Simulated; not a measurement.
# CH6Cl3Si2 at 12 levels of theory: results, times and hardware

CH6Cl3Si2 has 12 atoms, and is taken here as neutral and with spin multiplicity 2. A run at the CCSD(T)/def2-TZVPP level (325 basis functions) needed 35 s, on one NVIDIA H100 GPU and 4 threads of an AMD EPYC 7R13 (Zen 3). Every run below took under a minute.

Neighbour distances: Si–Cl 2.04 Å, Si–C 1.87 Å, Si–H 1.49 Å, C–H 1.09 Å. No bond of normal length joins CH6Si and SiCl3, which come within 3.27 Å. The geometry need not be a minimum. Single points, computed with an electronic-structure code. Settings: unrestricted.

| Method | Basis | Energy (hartree) | Correlation energy (hartree) | Wall time | Hardware | Notes |
| --- | --- | --- | --- | --- | --- | --- |
| LDA | def2-TZVPP (325 functions) | −1994.29146 | – | 5.0 s | 1 × NVIDIA H100 + 4 threads, AMD EPYC 7R13 (Zen 3) |  |
| PBE-D4 | def2-TZVPP (325 functions) | −2000.56937 | – | 6.0 s | 1 × NVIDIA H100 + 4 threads, AMD EPYC 7R13 (Zen 3) |  |
| B97M-V | def2-TZVPP (325 functions) | −2000.98237 | – | 11 s | 1 × NVIDIA H100 + 4 threads, AMD EPYC 7R13 (Zen 3) |  |
| r²SCAN-D4 | def2-TZVPP (325 functions) | −2001.32242 | – | 7.5 s | 1 × NVIDIA H100 + 4 threads, AMD EPYC 7R13 (Zen 3) |  |
| HF | STO-3G (56 functions) | −1975.96666 | – | 0.40 s | 4 threads, AMD EPYC 7R13 (Zen 3) |  |
| B3LYP-D4 | def2-TZVPP (325 functions) | −2001.59488 | – | 6.0 s | 1 × NVIDIA H100 + 4 threads, AMD EPYC 7R13 (Zen 3) |  |
| PBE0-D4 | def2-TZVPP (325 functions) | −2000.74634 | – | 11 s | 1 × NVIDIA H100 + 4 threads, AMD EPYC 7R13 (Zen 3) |  |
| ωB97M-V | def2-TZVPP (325 functions) | −2001.34176 | – | 9.5 s | 1 × NVIDIA H100 + 4 threads, AMD EPYC 7R13 (Zen 3) |  |
| PBE-QIDH | def2-TZVPP (325 functions) | −2000.31028 | – | 7.0 s | 1 × NVIDIA H100 + 4 threads, AMD EPYC 7R13 (Zen 3) | 26 frozen orbitals |
| MP2 | def2-QZVPP (587 functions) | −1999.04803 | −1.06779 | 12 s | 1 × NVIDIA H100 + 4 threads, AMD EPYC 7R13 (Zen 3) | 26 frozen orbitals |
| RPA@PBE | def2-TZVPP (325 functions) | −1999.53530 | −1.69490 | 7.5 s | 1 × NVIDIA H100 + 4 threads, AMD EPYC 7R13 (Zen 3) | 26 frozen orbitals |
| CCSD(T) | def2-TZVPP (325 functions) | −1999.03187 | −1.10988 | 35 s | 1 × NVIDIA H100 + 4 threads, AMD EPYC 7R13 (Zen 3) | 26 frozen orbitals |

No ratio to PBE-D4/def2-TZVPP is drawn for the higher levels, because of different settings or searches for a lower state.

The CCSD(T)/def2-TZVPP run was launched with `dft run in.yaml --threads 4 --pin off --events-out ev --progress --plain --max-ram 66560MiB --backend cuda --devices 0, --max-vram 37GiB`.

Each time is the wall time of a single run on a host shared with other jobs, which makes it rough. Other jobs may have used the GPU too. The times of the program are those of a development build of December 2026. Unless noted, its times include a search for a lower state from other starts. Results belong to these settings; their convergence is not shown here.
